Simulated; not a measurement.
# What PBE and PBE0 cost for B15N15H34

B15N15H34 has 64 atoms, and is taken here with a charge of −1 and with spin multiplicity 2. A run at the PBE0-D4/def2-SVP level (590 basis functions) needed 14 s, on one NVIDIA H100 GPU and 2 threads of an AMD EPYC 7R13 (Zen 3).

Neighbour distances: B–N 1.54 to 1.60 Å, N–H 1.02 to 1.03 Å, B–H 1.21 to 1.25 Å. Single points, run with an electronic-structure code. Settings: unrestricted; no search from other starts; density fitting. Hardware for each run: one NVIDIA H100 GPU and 2 threads of an AMD EPYC 7R13 (Zen 3).

| Method | Basis | Energy (hartree) | Wall time | Notes |
| --- | --- | --- | --- | --- |
| PBE-D4 | def2-SVP (590 functions) | −1213.29050 | 12 s | started from an earlier run |
| PBE0-D4 | def2-SVP (590 functions) | −1213.48305 | 14 s |  |
| ωB97 | def2-mTZVP (672 functions) | −1215.76689 | 45 s |  |

No ratio to PBE-D4/def2-SVP is drawn for PBE0-D4/def2-SVP or ωB97/def2-mTZVP, since the runs differ in settings. The highest filled level lies above zero in at least one run, where the extra charge is then held only by the finite basis.

The PBE0-D4/def2-SVP run was launched with `dft run in.yaml --threads 2 --pin off --events-out ev --progress --plain --max-ram 32768MiB --backend cuda --devices 0, --max-vram 18GiB`.

Each time is the wall time of a single run on a host shared with other jobs, which makes it rough. Other jobs may have used the GPU too. The program was a development build of December 2026, and later builds may differ in speed. Results belong to these settings; their convergence is not shown here.
